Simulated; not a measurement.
# CH3AlOSi: results and run times by method

CH3AlOSi has 7 atoms, and is taken here as neutral and with spin multiplicity 1. A run at the CCSD(T)/def2-TZVPP level (188 basis functions) needed 43 s, on 2 threads of an Arm Neoverse V1.

Neighbour distances include: Al–O 1.60 Å, Si–C 1.63 Å, Al–C 1.88 Å, Si–H 1.48 Å. No bond of normal length joins CHAlOSi and H2, which come within 2.29 Å. Single points, run with an electronic-structure code. Settings: def2-TZVPP (188 functions). Each run used 2 threads of an Arm Neoverse V1.
- PBE-D4: 2.9 s; energy −646.55565 hartree
- r²SCAN-D4: 4.9 s; energy −646.84560 hartree
- B3LYP-D4: 2.5 s; energy −647.01376 hartree
- PBE0-D4: 2.9 s; energy −646.58498 hartree, HOMO–LUMO gap 3.18 eV
- ωB97M-V: 10 s; energy −646.87568 hartree
- CCSD(T) (12 frozen orbitals): 43 s; energy −645.86549 hartree, correlation energy −0.67243 hartree

With matching settings and hardware, r²SCAN-D4 took about 1.7 times as long as PBE-D4, ωB97M-V about 3.4 times and CCSD(T) about 15 times.

The CCSD(T) run was launched with `dft run in.yaml --threads 2 --pin off --events-out ev --progress --plain --max-ram 4352MiB`.

Each time is the wall time of a single run on a host shared with other jobs, which makes it rough. The times of the program are those of a development build of December 2026. Unless noted, its times include a search for a lower state from other starts. The results hold for the settings shown, and need not be converged.
